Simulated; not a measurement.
# The cost of calculations on Si2OClF2

Si2OClF2 (SMILES F[Si]1O[Si]1(F)Cl) has 6 atoms, and is taken here as neutral and with spin multiplicity 2. A run at the r²SCAN-D4/def2-SVP level (96 basis functions) took 2.5 s, on 2 threads of an Intel Xeon Platinum 8488C (Sapphire Rapids). Every run below took under ten seconds.

Neighbour distances: Si–Cl 1.98 Å, Si–Si 2.34 Å, Si–F 1.61 to 1.63 Å, Si–O 1.62 to 1.74 Å. Single points, run with an electronic-structure code. Settings: unrestricted. Each one ran with 2 threads of an Intel Xeon Platinum 8488C (Sapphire Rapids).
- r²SCAN-D4 (def2-SVP, 96 functions; no search from other starts): 2.5 s; energy −1313.51124 hartree
- HF (STO-3G, 42 functions): 0.89 s; energy −1295.75287 hartree

No ratio is drawn from the two times, since the runs differ in settings.

The r²SCAN-D4/def2-SVP run was launched with `dft run input.yaml --threads 2 --pin off --max-ram 4350MiB --events-out events.jsonl --progress --plain --runs-dir runs`.

Each time is the wall time of a single run on a host shared with other jobs, which makes it rough. The times of the program are those of a development build of December 2026. Unless noted, its times include a search for a lower state from other starts. Results belong to these settings; their convergence is not shown here.
